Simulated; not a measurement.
# C3H9FSi at 2 levels of theory: results, times and hardware

C3H9FSi has 14 atoms, and is taken here with a charge of +1 and with spin multiplicity 2. A run at the r²SCANh-D4/ANO-RCC-VTZP level (280 basis functions) needed 80 s, on 4 threads of an Arm Neoverse V1.

Neighbour distances include: Si–C 1.87 to 1.90 Å, C–F 1.40 Å, C–C 1.53 Å, Si–H 1.49 Å. Single points with forces, run with an electronic-structure code. Settings: ANO-RCC-VTZP (280 functions); restricted open-shell. Each one ran with 4 threads of an Arm Neoverse V1.

| Method | Energy (hartree) | Wall time | Notes |
| --- | --- | --- | --- |
| r²SCANh-D4 | −509.38544 | 80 s | density fitting |
| ωB97X-V | −509.41603 | 7.0 min | no search from other starts |

No cost ratio is given, since the runs differ in settings.

The r²SCANh-D4 run was launched with `dft run in.yaml --threads 4 --pin off --events-out ev --progress --plain --max-ram 10444MiB`.

Each time is the wall time of a single run on a shared host, where other jobs can slow it. The program was a development build of December 2026, and later builds may differ in speed. Unless noted, its times include a search for a lower state from other starts. The results hold for the settings shown, and need not be converged.
